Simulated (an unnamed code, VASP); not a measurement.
# Timings for RbLaW2O8: HSE06 and more

The system is a periodic cell of composition RbLaW2O8. A run at the HSE06 level (24 atoms, 2×2×4 k mesh) needed 3.5 min in the unnamed code, on 6 threads of an Intel Xeon 6975P-C (Granite Rapids).

Cell: 24 atoms, space group C2/m, edges of 7.544, 7.544 and 7.682 Å, angles of 113.9°, 113.9° and 92.9°, 14.71 Å³ per atom. Single points with forces, stress, DOS, Bader charges, populations and fields on a grid, run with the unnamed code. Settings: no spin polarisation. Hardware for each run: 6 threads of an Intel Xeon 6975P-C (Granite Rapids).
- r²SCAN (plane waves to 500 eV with PAW (an earlier set); 4×4×4 mesh; also bands on a path): 65 s; gap 4.13 eV, pressure 0.0 GPa, largest force 0.013 eV/Å
- HSE06 (plane waves to 420 eV with PAW (an earlier set); 2×2×4 mesh; also bands on a path): 3.5 min; gap 5.27 eV, pressure −1.4 GPa, largest force 0.476 eV/Å
- PBE0 (plane waves to 420 eV with PAW (an earlier set); 2×2×4 mesh): 1.8 min; gap 6.05 eV, pressure −1.4 GPa, largest force 0.476 eV/Å

No ratio to r²SCAN is drawn for HSE06 or PBE0, since the runs differ in settings.

Starting cell: 24 atoms, space group C2/m, edges of 7.554, 7.554 and 7.690 Å, angles of 114.2°, 114.2° and 92.7°, 14.68 Å³ per atom. Relaxation of cell and atoms, run with the unnamed code. Settings: plane waves to 500 eV with PAW (an earlier set); a 2×2×2 k mesh; no spin polarisation. r²SCAN took 41 s on 6 threads of an Intel Xeon 6975P-C (Granite Rapids). Result: relaxed volume 14.71 Å³/atom, gap 4.15 eV.

Another cell: 24 atoms, space group C2/m, edges of 7.623, 7.623 and 7.756 Å, angles of 113.6°, 113.6° and 92.3°, 15.30 Å³ per atom. Single point with forces, stress and field gradients, computed with VASP 6.6.1. Settings: plane waves to 520 eV with PAW (La, O, Rb_sv, W_sv); a 3×3×4 k mesh; no spin polarisation. RPBE result: gap 3.41 eV, pressure −0.1 GPa, largest force 0.739 eV/Å.

The forces show that the atoms are well away from equilibrium. A busy host probably lengthened the run of RPBE.

The HSE06 run was launched with `dft run input.yaml --threads 6 --pin off --max-ram 14336MiB --backend cpu --events-out ev --progress --plain --runs-dir out`.

Each time is the wall time of a single run on a shared host, where other jobs can slow it. The times of the unnamed code are those of a development build of December 2026. Gaps are read on the k mesh, which can miss the band edges. Results belong to these settings; their convergence is not shown here.
